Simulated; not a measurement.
# What PBE and r²SCAN cost for CeAgSb2

The system is a crystal of composition CeAgSb2. A run at the r²SCAN level (8 atoms, 6×6×3 k mesh) took 9.3 min, on 1 thread of an Arm Neoverse V1, building on an earlier run.

Cell: 8 atoms, space group P4/nmm, edges of 4.421, 4.421 and 10.462 Å, angles of 90°, 25.56 Å³ per atom. Single point with forces, stress, bands on a path, DOS, Bader charges and populations, computed with an electronic-structure code. Settings: plane waves to 420 eV with PAW; an 8×8×4 k mesh; spin-polarised; started from an earlier run. PBE took 4.3 min on 4 threads of an Arm Neoverse V2. Result: no gap, pressure 0.0 GPa.

Another cell: 8 atoms, space group P4/nmm, edges of 4.309, 4.309 and 10.587 Å, angles of 90°, 24.57 Å³ per atom. Single point with forces, stress, bands on a path, DOS, Bader charges, populations and fields on a grid, computed with an electronic-structure code. Settings: plane waves to 500 eV with PAW; a 6×6×3 k mesh; spin-polarised; started from an earlier run. r²SCAN took 9.3 min on 1 thread of an Arm Neoverse V1. Result: no gap, pressure 4.4 GPa.

The r²SCAN run was launched with `dft run input.yaml --threads 1 --pin off --max-ram 2560MiB --backend cpu --events-out ev --progress --plain --runs-dir out`.

Times are wall-clock times, each measured once on a host shared with other jobs, which makes it rough. The times of the program are those of a development build of December 2026. Some runs may not have reached the lowest state. Results belong to these settings; their convergence is not shown here.
